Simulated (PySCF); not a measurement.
# Timings for C6H7NS: BHandHLYP and PBE0

C6H7NS (SMILES C#CC(=S)N(C)C=C) has 15 atoms, and is taken here as neutral and with spin multiplicity 1. An NMR calculation at the PBE0/pcSseg-1 level (178 basis functions) needed 19 s in PySCF, on 1 thread of an Intel Xeon 6975P-C (Granite Rapids). Every run below took under a minute.

Neighbour distances: C–S 1.66 Å, C–N 1.35 to 1.44 Å, C–C 1.20 to 1.41 Å, C–H 1.05 to 1.09 Å. NMR calculation, computed with PySCF 2.14.0 (with in-house routines). Settings: pcSseg-1 (178 functions); density fitting. PBE0 took 19 s on 1 thread of an Intel Xeon 6975P-C (Granite Rapids). Result: mean C shielding 78.9 ppm, mean H shielding 27.00 ppm, HOMO–LUMO gap 4.17 eV.

Another geometry was used too. Neighbour distances: C–S 1.66 Å, C–N 1.35 to 1.45 Å, C–C 1.20 to 1.41 Å, C–H 1.05 to 1.09 Å. NMR calculation, run with PySCF 2.14.0 (with in-house routines). Settings: pcSseg-1 (178 functions); density fitting. BHandHLYP took 18 s on 1 thread of an AMD EPYC 7B13 (Zen 3). Result: mean C shielding 71.6 ppm, mean H shielding 27.28 ppm, HOMO–LUMO gap 6.09 eV.

Times are wall-clock times, each measured once on a shared host, where other jobs can slow it. Results belong to these settings; their convergence is not shown here.
